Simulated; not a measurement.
# BSiPH3 at 3 levels of theory: results, times and hardware

BSiPH3 (SMILES [H][P+]1=[SiH]B1) has 6 atoms, and is taken here with a charge of +1 and with spin multiplicity 1. A run at the CCSD(T)/def2-TZVPP level (157 basis functions) finished in 6.9 s, on 2 threads of an Intel Xeon Platinum 8375C (Ice Lake).

Neighbour distances include: Si–P 2.22 Å, B–P 1.80 Å, B–Si 1.92 Å, P–H 1.39 Å. Single points, computed with an electronic-structure code. Hardware for each run: 2 threads of an Intel Xeon Platinum 8375C (Ice Lake).

| Method | Basis | Energy (hartree) | HOMO–LUMO gap (eV) | Wall time | Notes |
| --- | --- | --- | --- | --- | --- |
| r²SCAN-D4 | def2-SVP (65 functions) | −656.83902 | 3.96 | 0.66 s | no search from other starts |
| HF | STO-3G (26 functions) | −648.33802 | – | 0.10 s |  |

No ratio is drawn from the two times, since the runs differ in settings.

Another geometry was used too. Neighbour distances include: Si–P 2.05 Å, B–P 1.83 Å, B–Si 1.96 Å, P–H 1.42 Å. Single point, computed with an electronic-structure code. Settings: def2-TZVPP (157 functions). CCSD(T) (11 frozen orbitals) took 6.9 s on 2 threads of an Intel Xeon Platinum 8375C (Ice Lake). Result: energy −656.18477 hartree, correlation energy −0.39782 hartree.

The CCSD(T)/def2-TZVPP run was launched with `dft run input.yaml --threads 2 --pin off --max-ram 4350MiB --events-out events.jsonl --progress --plain --runs-dir runs`.

Each time is the wall time of a single run on a host shared with other jobs, which makes it rough. The times of the program are those of a development build of December 2026. Unless noted, its times include a search for a lower state from other starts. The results hold for the settings shown, and need not be converged.
